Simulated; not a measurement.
# Timings for CH4BrSi: HF and r²SCAN

CH4BrSi (SMILES [SiH2]CBr) has 7 atoms, and is taken here as neutral and with spin multiplicity 2. A run at the r²SCAN-D4/def2-SVP level (84 basis functions) needed 2.7 s, on 2 threads of an Arm Neoverse V1.

Neighbour distances: C–Br 1.96 Å, Si–C 1.91 Å, Si–H 1.45 to 1.46 Å, C–H 1.09 Å. Single points, computed with an electronic-structure code. Settings: unrestricted. Hardware for each run: 2 threads of an Arm Neoverse V1.
- r²SCAN-D4 (def2-SVP, 84 functions; no search from other starts): 2.7 s; energy −2903.60971 hartree
- HF (STO-3G, 36 functions): 0.21 s; energy −2869.95329 hartree

No cost ratio is given, since the runs differ in settings.

The r²SCAN-D4/def2-SVP run was launched with `dft run input.yaml --threads 2 --pin off --max-ram 4350MiB --events-out events.jsonl --progress --plain --runs-dir runs`.

Times are wall-clock times, each measured once on a host shared with other jobs, which makes it rough. The program was a development build of December 2026, and later builds may differ in speed. Unless noted, its times include a search for a lower state from other starts. Results belong to these settings; their convergence is not shown here.
